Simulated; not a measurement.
# HfH2O2I2: results and run times by method

HfH2O2I2 has 7 atoms, and is taken here with a charge of −1 and with spin multiplicity 2. A run at the PBE0/def2-TZVPD level (259 basis functions) took 25 s, on 2 threads of an Arm Neoverse V1. Every run below took under a minute.

Neighbour distances: Hf–I 2.73 Å, Hf–O 1.90 Å, O–H 0.96 Å. Single point, computed with an electronic-structure code. Settings: def2-TZVPD (259 functions); unrestricted; no search from other starts; core potential. PBE0 took 25 s on 2 threads of an Arm Neoverse V1. Result: energy −795.30257 hartree.

Another geometry was used too. Neighbour distances: Hf–I 2.73 Å, Hf–O 1.89 Å, O–H 0.95 Å. Single point, computed with an electronic-structure code. Settings: def2-SVPD (167 functions); unrestricted; core potential. r²SCAN0 took 24 s on 4 threads of an Arm Neoverse V2. Result: energy −795.31727 hartree.

The PBE0/def2-TZVPD run was launched with `dft run input.yaml --threads 2 --pin off --max-ram 5220MiB --events-out events.jsonl --progress --plain --runs-dir runs`.

Each time is the wall time of a single run on a host shared with other jobs, which makes it rough. The times of the program are those of a development build of December 2026. Unless noted, its times include a search for a lower state from other starts. The results hold for the settings shown, and need not be converged.
